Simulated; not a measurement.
# AlH4O3F at 2 levels of theory: results, times and hardware

AlH4O3F has 9 atoms, and is taken here as neutral and with spin multiplicity 1. A geometry optimisation at the B3LYP-D4/6-31G* level (87 basis functions) finished in 2.2 min, on 2 threads of an AMD EPYC (Zen 3). Every run below took under five minutes.

Neighbour distances at the start: Al–O 1.70 to 1.76 Å, F–H 0.94 Å, O–H 0.96 to 0.97 Å. No bond of normal length joins AlH3O3 and HF, which come within 2.20 Å. Geometry optimisation, computed with an electronic-structure code. Settings: 6-31G* (87 functions). B3LYP-D4 took 2.2 min on 2 threads of an AMD EPYC (Zen 3). Result: energy −570.55825 hartree, dipole 2.46 D.

Neighbour distances at the start: Al–O 1.70 to 1.76 Å, F–H 0.93 Å, O–H 0.96 to 0.97 Å. No bond of normal length joins AlH3O3 and HF, which come within 2.20 Å. Geometry optimisation, run with an electronic-structure code. Settings: 6-31G* (87 functions). r²SCAN-D4 took 71 s on 2 threads of an Arm Neoverse V2. Result: energy −570.35214 hartree, dipole 3.64 D.

The B3LYP-D4 run was launched with `dft run input.yaml --threads 2 --pin off --max-ram 3072MiB --backend cpu --events-out ev --progress --plain --runs-dir out`.

Times are wall-clock times, each measured once on a shared host, where other jobs can slow it. The times of the program are those of a development build of December 2026. Unless noted, its times include a search for a lower state from other starts. Results belong to these settings; their convergence is not shown here.
